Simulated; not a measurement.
# How long does CCSD(T) take for C2H2BF?

C2H2BF has 6 atoms, and is taken here with a charge of +1 and with spin multiplicity 2. A run at the CCSD(T)/def2-TZVPP level (152 basis functions) finished in 72 s, on 2 threads of an Arm Neoverse V1. Every run below took under five minutes.

Neighbour distances: C–F 1.26 Å, C–C 1.21 Å, B–C 1.50 Å, B–H 1.19 Å. Single points, run with an electronic-structure code. Settings: unrestricted. Hardware for each run: 2 threads of an Arm Neoverse V1.

| Method | Basis | Energy (hartree) | Correlation energy (hartree) | Wall time | Notes |
| --- | --- | --- | --- | --- | --- |
| PBE-D4 | def2-TZVPP (152 functions) | −201.46777 | – | 2.9 s |  |
| r²SCAN-D4 | def2-TZVPP (152 functions) | −201.59347 | – | 6.5 s |  |
| B3LYP-D4 | def2-TZVPP (152 functions) | −201.70772 | – | 3.3 s |  |
| PBE0-D4 | def2-TZVPP (152 functions) | −201.46592 | – | 3.1 s |  |
| ωB97M-V | def2-TZVPP (152 functions) | −201.62388 | – | 20 s |  |
| B2PLYP | def2-TZVPP (152 functions) | −201.54398 | – | 7.0 s | 4 frozen orbitals |
| MP2 | def2-QZVPP (288 functions) | −201.28819 | −0.62981 | 30 s | 4 frozen orbitals |
| CCSD(T) | def2-TZVPP (152 functions) | −201.29018 | −0.64050 | 72 s | 4 frozen orbitals |

No ratio to PBE-D4/def2-TZVPP is drawn for the higher levels, because of different settings or searches for a lower state.

The CCSD(T)/def2-TZVPP run was launched with `dft run in.yaml --threads 2 --pin off --events-out ev --progress --plain --max-ram 4352MiB`.

Times are wall-clock times, each measured once on a shared host, where other jobs can slow it. The program was a development build of December 2026, and later builds may differ in speed. Unless noted, its times include a search for a lower state from other starts. Results belong to these settings; their convergence is not shown here.
